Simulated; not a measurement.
# How long does r²SCAN take for GaSi2H4F?

GaSi2H4F (SMILES [F][GaH][SiH]=[SiH2]) has 8 atoms, and is taken here as neutral and with spin multiplicity 1. A run at the r²SCAN-D4/def2-SVP level (102 basis functions) needed 1.0 s, on 2 threads of an Intel Xeon 6975P-C (Granite Rapids). Every run below took under ten seconds.

Neighbour distances include: Ga–Si 2.45 Å, Ga–F 1.82 Å, Si–Si 2.31 Å, Ga–H 1.65 Å. Single points, run with an electronic-structure code. Hardware for each run: 2 threads of an Intel Xeon 6975P-C (Granite Rapids).
- r²SCAN-D4 (def2-SVP, 102 functions; no search from other starts): 1.0 s; energy −2605.44146 hartree, HOMO–LUMO gap 2.21 eV
- HF (STO-3G, 45 functions): 0.26 s; energy −2572.32167 hartree

No ratio is drawn from the two times, since the runs differ in settings.

The r²SCAN-D4/def2-SVP run was launched with `dft run input.yaml --threads 2 --pin off --max-ram 4350MiB --events-out events.jsonl --progress --plain --runs-dir runs`.

Times are wall-clock times, each measured once on a host shared with other jobs, which makes it rough. The program was a development build of December 2026, and later builds may differ in speed. Unless noted, its times include a search for a lower state from other starts. The results hold for the settings shown, and need not be converged.
